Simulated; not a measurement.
How long does PBE0 take for C12H31N3Sn?

C12H31N3Sn has 47 atoms, and is taken here with a charge of −1 and with spin multiplicity 2. A run at the PBE0-D4/def2-TZVP level (701 basis functions) finished in 13 s, on one NVIDIA H100 GPU and 2 threads of an AMD EPYC 7R13 (Zen 3). Every run below took under five minutes.

Neighbour distances include: Sn–N 2.08 Å, C–N 1.48 Å, C–C 1.54 to 1.55 Å, Sn–H 1.72 Å. Single points, run with an electronic-structure code. Settings: def2-TZVP (701 functions); unrestricted; no search from other starts; density fitting; core potential. Each one ran with one NVIDIA H100 GPU and 2 threads of an AMD EPYC 7R13 (Zen 3).

Method    Energy (hartree)  Wall time  Notes
PBE-D4    −853.89049        90 s       started from an earlier run
BHLYP-D4  −854.26470        14 s       started from an earlier run
PBE0-D4   −853.97987        13 s

No ratio to PBE-D4 is drawn for BHLYP-D4 or PBE0-D4, because of different settings or a start from an earlier run. The highest filled level lies above zero in at least one run, where the extra charge is then held only by the finite basis.

The PBE0-D4 run was launched with:
    dft run in.yaml --threads 2 --pin off --events-out ev --progress --plain --max-ram 32768MiB --backend cuda --devices 0, --max-vram 18GiB

Each time is the wall time of a single run on a shared host, where other jobs can slow it. Other jobs may have used the GPU too. The program was a development build of December 2026, and later builds may differ in speed. Results belong to these settings; their convergence is not shown here.
